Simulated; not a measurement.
# The cost of calculations on CH4BNOZn

CH4BNOZn has 9 atoms, and is taken here as neutral and with spin multiplicity 1. A run at the CCSD(T)/def2-TZVPP level (244 basis functions) took 2.7 min, on 4 threads of an Arm Neoverse V2. Every run below took under five minutes.

Neighbour distances include: Zn–O 1.87 Å, Zn–N 1.86 Å, Zn–B 2.44 Å, B–O 1.34 Å. Single points, run with an electronic-structure code. Hardware for each run: 4 threads of an Arm Neoverse V2.

| Method | Basis | Energy (hartree) | Correlation energy (hartree) | HOMO–LUMO gap (eV) | Dipole (D) | Wall time | Notes |
| --- | --- | --- | --- | --- | --- | --- | --- |
| LDA | def2-TZVPP (244 functions) | −1970.31550 | – | 1.88 | – | 1.3 s |  |
| revPBE-D4 | def2-TZVPP (244 functions) | −1974.67367 | – | 1.91 | – | 1.9 s |  |
| B97M-V | def2-TZVPP (244 functions) | −1974.45397 | – | 2.07 | – | 8.0 s |  |
| r²SCAN-D4 | def2-TZVPP (244 functions) | −1974.71208 | – | 2.20 | 3.04 | 4.3 s | also forces |
| HSE06-D4 | def2-TZVPP (244 functions) | −1974.34637 | – | 2.97 | – | 3.1 s |  |
| PBE0-D4 | def2-TZVPP (244 functions) | −1974.35816 | – | 3.73 | – | 2.9 s |  |
| ωB97X-V | def2-TZVPP (244 functions) | −1974.59828 | – | 7.84 | – | 7.5 s |  |
| B2PLYP | def2-TZVPP (244 functions) | −1974.40012 | – | – | – | 5.5 s | 13 frozen orbitals |
| MP2 | pcseg-2 (232 functions) | −1973.48832 | −1.41063 | – | – | 13 s | 9 frozen orbitals |
| RPA@PBE | def2-TZVPP (244 functions) | −1973.76516 | −1.77845 | – | – | 6.0 s | 13 frozen orbitals |
| CCSD(T) | def2-TZVPP (244 functions) | −1973.31960 | −1.24063 | – | – | 2.7 min | 13 frozen orbitals |

At the same numerical settings on the same kind of machine, B2PLYP/def2-TZVPP took about 4.2 times as long as LDA/def2-TZVPP, RPA@PBE/def2-TZVPP about 4.6 times and CCSD(T)/def2-TZVPP about 130 times. No ratio to LDA/def2-TZVPP is drawn for r²SCAN-D4/def2-TZVPP or MP2/pcseg-2, since the runs differ in settings.

The CCSD(T)/def2-TZVPP run was launched with `dft run in.yaml --threads 4 --pin off --events-out ev --progress --plain --max-ram 10444MiB`.

Times are wall-clock times, each measured once on a host shared with other jobs, which makes it rough. The program was a development build of December 2026, and later builds may differ in speed. Unless noted, its times include a search for a lower state from other starts. Results belong to these settings; their convergence is not shown here.
